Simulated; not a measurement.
The cost of calculations on CH2F2Zn

CH2F2Zn (SMILES F[CH2][Zn][F]) has 6 atoms, and is taken here as neutral and with spin multiplicity 1. A run at the CCSD(T)/def2-TZVPP level (185 basis functions) took 35 s, on 2 threads of an Arm Neoverse V1.

Neighbour distances: Zn–F 1.75 Å, Zn–C 1.94 Å, C–F 1.39 Å, C–H 1.09 Å. Single points, run with an electronic-structure code. Hardware for each run: 2 threads of an Arm Neoverse V1.

Method     Basis                       Energy (hartree)  Correlation energy (hartree)  HOMO–LUMO gap (eV)  Dipole (D)  Wall time  Notes
LDA        def2-TZVPP (185 functions)  −2013.98422       –                             5.46                –           1.3 s
revPBE-D4  def2-TZVPP (185 functions)  −2018.32176       –                             5.42                –           2.1 s
B97M-V     def2-TZVPP (185 functions)  −2018.07902       –                             5.75                –           12 s
r²SCAN-D4  def2-TZVPP (185 functions)  −2018.39104       –                             6.01                2.51        5.5 s      also forces
HSE06-D4   def2-TZVPP (185 functions)  −2018.01162       –                             6.84                –           3.6 s
LC-ωPBE    def2-TZVPP (185 functions)  −2018.14984       –                             12.37               –           2.8 s
PBE0-D4    def2-TZVPP (185 functions)  −2018.02358       –                             7.61                –           3.0 s
PBE-QIDH   def2-TZVPP (185 functions)  −2017.74424       –                             –                   –           6.0 s      12 frozen orbitals
MP2        def2-QZVPP (331 functions)  −2017.15422       −1.27846                      –                   –           16 s       12 frozen orbitals
RPA@PBE    def2-TZVPP (185 functions)  −2017.40734       −1.66517                      –                   –           4.8 s      12 frozen orbitals
CCSD(T)    def2-TZVPP (185 functions)  −2017.00066       −1.17906                      –                   –           35 s       12 frozen orbitals

On like hardware and at like settings, PBE-QIDH/def2-TZVPP took about 4.6 times as long as LDA/def2-TZVPP, RPA@PBE/def2-TZVPP about 3.7 times and CCSD(T)/def2-TZVPP about 27 times. No ratio to LDA/def2-TZVPP is drawn for r²SCAN-D4/def2-TZVPP or MP2/def2-QZVPP, since the runs differ in settings.

The CCSD(T)/def2-TZVPP run was launched with:
    dft run in.yaml --threads 2 --pin off --events-out ev --progress --plain --max-ram 4352MiB

Times are wall-clock times, each measured once on a shared host, where other jobs can slow it. The program was a development build of December 2026, and later builds may differ in speed. Unless noted, its times include a search for a lower state from other starts. The results hold for the settings shown, and need not be converged.
